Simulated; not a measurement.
Timings for C8H20GeO3: PBE, PBE0 and more

C8H20GeO3 has 32 atoms, and is taken here as neutral and with spin multiplicity 3, which need not be its ground state. A run at the PBE0-D4/def2-SVP level (286 basis functions) took 63 s, on 4 threads of an Arm Neoverse V2. Every run below took under five minutes.

Neighbour distances include: Ge–O 1.79 to 1.81 Å, Ge–C 1.95 Å, C–O 1.42 to 1.43 Å, C–C 1.52 to 1.53 Å. Single points, computed with an electronic-structure code. Settings: def2-SVP (286 functions); unrestricted; no search from other starts. Each one ran with 4 threads of an Arm Neoverse V2.

Method     Energy (hartree)  Wall time  Notes
PBE-D4     −2617.77844       41 s       started from an earlier run
r²SCAN-D4  −2618.42594       98 s       started from an earlier run
PBE0-D4    −2617.85910       63 s

No ratio to PBE-D4 is drawn for r²SCAN-D4 or PBE0-D4, because of different settings or a start from an earlier run.

The PBE0-D4 run was launched with:
    dft run in.yaml --threads 4 --pin off --events-out ev --progress --plain --max-ram 6963MiB

Each time is the wall time of a single run on a shared host, where other jobs can slow it. The program was a development build of December 2026, and later builds may differ in speed. Results belong to these settings; their convergence is not shown here.
